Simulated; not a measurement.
# C3H5ClGeN2: results and run times by method

C3H5ClGeN2 (SMILES Clc1c[nH][c]([GeH3])n1) has 12 atoms, and is taken here as neutral and with spin multiplicity 1. A run at the CCSD(T)/def2-SVP level (145 basis functions) took 1.8 min, on 2 threads of an Intel Xeon at 2.5 GHz (Skylake/Cascade Lake).

Neighbour distances include: Ge–C 1.95 Å, C–Cl 1.73 Å, C–N 1.33 to 1.37 Å, C–C 1.38 Å. Single points, run with an electronic-structure code. Hardware for each run: 2 threads of an Intel Xeon at 2.5 GHz (Skylake/Cascade Lake).

| Method | Basis | Energy (hartree) | Correlation energy (hartree) | Wall time | Notes |
| --- | --- | --- | --- | --- | --- |
| MP2 | def2-TZVPP (315 functions) | −2761.67636 | −1.32516 | 47 s | 19 frozen orbitals |
| CCSD(T) | def2-SVP (145 functions) | −2760.83585 | −1.16096 | 1.8 min | 19 frozen orbitals |

No ratio is drawn from the two times, since the runs differ in settings.

Another geometry was used too. Neighbour distances include: Ge–C 1.93 Å, C–Cl 1.70 Å, C–N 1.31 to 1.36 Å, C–C 1.37 Å. Single point, run with an electronic-structure code. Settings: def2-SVP (145 functions); no search from other starts. r²SCAN-D4 took 7.5 s on 2 threads of an Intel Xeon at 2.5 GHz (Skylake/Cascade Lake). Result: energy −2763.28750 hartree, HOMO–LUMO gap 5.01 eV.

The CCSD(T)/def2-SVP run was launched with `dft run input.yaml --threads 2 --pin off --max-ram 5220MiB --events-out events.jsonl --progress --plain --runs-dir runs`.

Times are wall-clock times, each measured once on a host shared with other jobs, which makes it rough. The times of the program are those of a development build of December 2026. Unless noted, its times include a search for a lower state from other starts. Results belong to these settings; their convergence is not shown here.
